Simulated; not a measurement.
# How long does r²SCAN take for C3H7BN2Si?

C3H7BN2Si (SMILES Bc1nc([SiH3])c[nH]1) has 14 atoms, and is taken here as neutral and with spin multiplicity 1. A run at the r²SCAN-D4/def2-SVP level (137 basis functions) finished in 11 s, on 2 threads of an Intel Xeon at 2.5 GHz (Skylake/Cascade Lake). Every run below took under a minute.

Neighbour distances include: Si–C 1.87 Å, C–N 1.32 to 1.38 Å, C–C 1.38 Å, B–C 1.52 Å. Single points, computed with an electronic-structure code. Each one ran with 2 threads of an Intel Xeon at 2.5 GHz (Skylake/Cascade Lake).
- r²SCAN-D4 (def2-SVP, 137 functions; no search from other starts): 11 s; energy −541.90428 hartree, HOMO–LUMO gap 3.80 eV
- HF (STO-3G, 46 functions): 2.4 s; energy −533.73299 hartree

No ratio is drawn from the two times, since the runs differ in settings. A busy host probably lengthened the run of HF/STO-3G.

The r²SCAN-D4/def2-SVP run was launched with `dft run input.yaml --threads 2 --pin off --max-ram 5220MiB --events-out events.jsonl --progress --plain --runs-dir runs`.

Times are wall-clock times, each measured once on a shared host, where other jobs can slow it. The times of the program are those of a development build of December 2026. Unless noted, its times include a search for a lower state from other starts. Results belong to these settings; their convergence is not shown here.
